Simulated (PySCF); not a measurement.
# How long does PBE0 take for C6H5ClN2O?

C6H5ClN2O (SMILES CC(=O)c1cncc(Cl)n1) has 15 atoms, and is taken here as neutral and with spin multiplicity 1. An NMR calculation at the PBE0/pcSseg-1 level (202 basis functions) finished in 52 s in PySCF, on 1 thread of an Arm Neoverse N1. Every run below took under a minute.

Neighbour distances include: C–Cl 1.72 Å, C–O 1.21 Å, C–N 1.31 to 1.33 Å, C–C 1.39 to 1.50 Å. NMR calculations, run with PySCF 2.14.0 (with in-house routines). Settings: pcSseg-1 (202 functions); density fitting. Hardware for each run: 1 thread of an Arm Neoverse N1.

| Method | Mean C shielding (ppm) | Mean H shielding (ppm) | HOMO–LUMO gap (eV) | Wall time | Notes |
| --- | --- | --- | --- | --- | --- |
| BP86 | 41.8 | 26.25 | 2.59 | 37 s | continuum solvent, acetonitrile |
| PBE0 | 44.9 | 26.17 | 5.05 | 52 s | continuum solvent, water; also field gradients |

No cost ratio is given, since the runs differ in settings.

Each time is the wall time of a single run on a shared host, where other jobs can slow it. The results hold for the settings shown, and need not be converged.
